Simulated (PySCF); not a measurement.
# Timings for DyNH6S3: revPBE and TPSS

DyNH6S3 has 11 atoms, and is taken here with a charge of +1 and with spin multiplicity 1. A run at the TPSS level (128 basis functions) finished in 20 s in PySCF, on 2 threads of an Arm Neoverse V1, building on an earlier run. Every run below took under a minute.

Neighbour distances: Dy–S 2.44 Å, Dy–N 2.36 Å, S–H 1.36 Å, N–H 1.03 Å. Single points with forces, run with PySCF 2.14.0. Settings: Dy lcecp-2-SVP with ECP54, S def2-SVP, H def2-SVP, N def2-SVP (128 functions); density fitting; 8 f electrons in the core, outside the multiplicity; started from an earlier run. Each run used 2 threads of an Arm Neoverse V1.
- revPBE: 13 s; energy −1296.30010 hartree, HOMO–LUMO gap 3.79 eV
- TPSS: 20 s; energy −1296.57723 hartree, HOMO–LUMO gap 3.94 eV

No ratio is drawn from the two times, because of a start from an earlier run.

The TPSS run was launched with `OMP_NUM_THREADS=2 python run.py`.

Each time is the wall time of a single run on a shared host, where other jobs can slow it. The results hold for the settings shown, and need not be converged.
